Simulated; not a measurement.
CH4AlGeN: results and run times by method

CH4AlGeN has 8 atoms, and is taken here as neutral and with spin multiplicity 1. A run at the r²SCAN-D4/def2-SVP level (98 basis functions) took 3.6 s, on 2 threads of an Intel Xeon at 2.5 GHz (Skylake/Cascade Lake). Every run below took under ten seconds.

Neighbour distances include: Ge–C 1.83 Å, Al–N 1.79 Å, C–N 1.42 Å, Al–H 1.54 to 1.55 Å. Single points, computed with an electronic-structure code. Hardware for each run: 2 threads of an Intel Xeon at 2.5 GHz (Skylake/Cascade Lake).

Method     Basis                    Energy (hartree)  HOMO–LUMO gap (eV)  Wall time  Notes
r²SCAN-D4  def2-SVP (98 functions)  −2414.13712       1.07                3.6 s      no search from other starts
HF         STO-3G (41 functions)    −2384.14608       –                   0.72 s

No cost ratio is given, since the runs differ in settings.

The r²SCAN-D4/def2-SVP run was launched with:
    dft run input.yaml --threads 2 --pin off --max-ram 4350MiB --events-out events.jsonl --progress --plain --runs-dir runs

Times are wall-clock times, each measured once on a host shared with other jobs, which makes it rough. The times of the program are those of a development build of December 2026. Unless noted, its times include a search for a lower state from other starts. The results hold for the settings shown, and need not be converged.
